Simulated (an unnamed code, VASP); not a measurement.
# The cost of calculations on Be2ZrTe4

The system is a crystal of composition Be2ZrTe4. A relaxation of cell and atoms at the r²SCAN+rVV10 level (7 atoms, 6×6×6 k mesh) needed 74 min in VASP, with 1 MPI rank on an Intel Xeon.

Starting cell: 7 atoms, space group I422, edges of 5.975 Å, angles of 106.6°, 106.6° and 115.4°, 23.26 Å³ per atom. Relaxation of cell and atoms, run with VASP 6.6.1. Settings: plane waves to 660 eV with PAW (Be, Te, Zr_sv); a 6×6×6 k mesh; no spin polarisation. r²SCAN+rVV10 took 74 min with 1 MPI rank on an Intel Xeon. Result: relaxed volume 24.21 Å³/atom, no gap.

The time of r²SCAN+rVV10 includes a first relaxation with PBE, which took 12 min.

Starting cell: 7 atoms, space group P1, edges of 6.083, 5.992 and 6.037 Å, angles of 106.1°, 106.4° and 116.6°, 23.77 Å³ per atom. Relaxation of cell and atoms, run with the unnamed code. Settings: plane waves to 420 eV with PAW; a 4×4×4 k mesh; no spin polarisation; PBEsol. Result: relaxed volume 23.57 Å³/atom, gap 0.43 eV.

Each step of the r²SCAN+rVV10 run was launched with `mpirun -np 1 vasp_std > vasp.out`.

Times are wall-clock times, each measured once on a shared host, where other jobs can slow it. The unnamed code was a development build of December 2026. Gaps are read on the k mesh, which can miss the band edges. Results belong to these settings; their convergence is not shown here.
